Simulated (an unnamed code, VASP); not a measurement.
# What PBE and PBE0 cost for Ba2LaNbO6

The system is a crystal of composition Ba2LaNbO6. A run at the PBE0 level (10 atoms, 2×2×2 k mesh) needed 9.2 min in VASP, with 1 MPI rank on an Intel Xeon Platinum 8375C (Ice Lake).

Starting cell: 10 atoms, space group Fm-3m, edges of 6.231 Å, angles of 60°, 17.11 Å³ per atom. Relaxations of cell and atoms, run with the unnamed code. Settings: plane waves to 420 eV with PAW; a 4×4×4 k mesh; no spin polarisation. Each run used 8 threads of an Arm Neoverse V1.

| Method | Relaxed volume (Å³/atom) | Gap (eV) |
| --- | --- | --- |
| PBE | 16.70 | 3.08 |
| PBEsol | 16.13 | 3.10 |

Another cell: 10 atoms, space group Fm-3m, edges of 6.021 Å, angles of 60°, 15.43 Å³ per atom. Single point with forces and stress, computed with VASP 6.6.1. Settings: plane waves to 520 eV with PAW (Ba_sv, La, Nb_sv, O); a 2×2×2 k mesh; no spin polarisation. PBE0 (PRECFOCK = Fast) took 9.2 min with 1 MPI rank on an Intel Xeon Platinum 8375C (Ice Lake). Result: gap 5.26 eV, pressure 7.8 GPa, largest force 1.384 eV/Å.

The forces show that the atoms are well away from equilibrium. The time of PBE0 includes a first step with PBE, which took 36 s.

Each step of the PBE0 run was launched with `mpirun -np 1 vasp_std > vasp.out`.

Each time is the wall time of a single run on a shared host, where other jobs can slow it. Gaps are read on the k mesh, which can miss the band edges. Results belong to these settings; their convergence is not shown here.
